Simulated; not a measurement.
# CH2NaOSn: results and run times by method

CH2NaOSn has 6 atoms, and is taken here with a charge of −1 and with spin multiplicity 1. A run at the r²SCAN-D4/def2-SVPD level (109 basis functions) took 1.7 s, on 2 threads of an Intel Xeon at 2.7 GHz. Every run below took under ten seconds.

Neighbour distances include: Na–Sn 3.30 Å, Sn–O 2.29 Å, Sn–C 2.24 Å, Na–O 2.14 Å. No bond of normal length joins CHNaOSn and H, which come within 2.15 Å. Single points, run with an electronic-structure code. Each run used 2 threads of an Intel Xeon at 2.7 GHz.
- r²SCAN-D4 (def2-SVPD, 109 functions; no search from other starts; core potential): 1.7 s; energy −490.89590 hartree
- HF (STO-3G, 48 functions): 0.55 s; energy −6235.18111 hartree

No ratio is drawn from the two times, since the runs differ in settings.

The r²SCAN-D4/def2-SVPD run was launched with `dft run input.yaml --threads 2 --pin off --max-ram 4350MiB --events-out events.jsonl --progress --plain --runs-dir runs`.

Times are wall-clock times, each measured once on a host shared with other jobs, which makes it rough. The program was a development build of December 2026, and later builds may differ in speed. Unless noted, its times include a search for a lower state from other starts. The results hold for the settings shown, and need not be converged.
